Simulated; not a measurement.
# What PBE and HSE06 cost for Si47C47Cl

The system is a supercell of composition Si47C47Cl with a charge of +2 per cell. A run at the HSE06 level (95 atoms, 1×1×1 shifted k mesh) needed 48 s, on one NVIDIA H100 GPU and 4 threads of an AMD EPYC 7R13 (Zen 3), building on an earlier run.

Cell: 95 atoms, edges of 10.718, 10.718 and 10.129 Å, angles of 90°, 90° and 120°, 10.61 Å³ per atom. Single points with forces, run with an electronic-structure code. Settings: spin-polarised; total moment held. Hardware for each run: one NVIDIA H100 GPU and 4 threads of an AMD EPYC 7R13 (Zen 3).

| Method | Basis | k mesh | Gap (eV) | Largest force (eV/Å) | Net moment (μB) | Wall time | Notes |
| --- | --- | --- | --- | --- | --- | --- | --- |
| PBE | PAW (an earlier set), 420 eV | 2×2×2 shifted | 0.41 | 0.043 | 3.00 | 15 s | started from an earlier run; also populations, field gradients and analysis of states |
| r²SCAN | PAW (an earlier set), 500 eV | 1×1×1 shifted | 1.03 | 0.172 | 3.00 | 3.4 s |  |
| HSE06 | PAW (an earlier set), 420 eV | 1×1×1 shifted | – | 0.263 | – | 48 s | started from an earlier run; also populations, field gradients and analysis of states |

No ratio to PBE is drawn for r²SCAN or HSE06, since the runs differ in settings. At one k point in this cell, the results of HSE06 may be off.

Times are wall-clock times, each measured once on a host shared with other jobs, which makes it rough. Other jobs may have used the GPU too. The program was a development build of December 2026, and later builds may differ in speed. With spin, its times can include a search for a lower state. Gaps lie between the cell's highest filled and lowest empty level on the k mesh. Results belong to these settings; their convergence is not shown here.
